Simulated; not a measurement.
# What HF and r²SCAN cost for In2SiNH2

In2SiNH2 has 6 atoms, and is taken here with a charge of −1 and with spin multiplicity 1. A run at the r²SCAN-D4/def2-SVPD level (124 basis functions) finished in 2.6 s, on 2 threads of an Intel Xeon Platinum 8259CL (Cascade Lake). Every run below took under ten seconds.

Neighbour distances: In–In 2.99 Å, In–Si 2.75 Å, Si–N 1.58 Å. No bond of normal length joins In2SiN, H and H, which come within 2.39 Å. Single points, run with an electronic-structure code. Hardware for each run: 2 threads of an Intel Xeon Platinum 8259CL (Cascade Lake).
- r²SCAN-D4 (def2-SVPD, 124 functions; no search from other starts; core potential): 2.6 s; energy −725.62829 hartree, HOMO–LUMO gap 2.33 eV
- HF (STO-3G, 70 functions): 2.2 s; energy −11705.80282 hartree

No ratio is drawn from the two times, since the runs differ in settings.

The r²SCAN-D4/def2-SVPD run was launched with `dft run input.yaml --threads 2 --pin off --max-ram 4350MiB --events-out events.jsonl --progress --plain --runs-dir runs`.

Each time is the wall time of a single run on a host shared with other jobs, which makes it rough. The program was a development build of December 2026, and later builds may differ in speed. Unless noted, its times include a search for a lower state from other starts. Results belong to these settings; their convergence is not shown here.
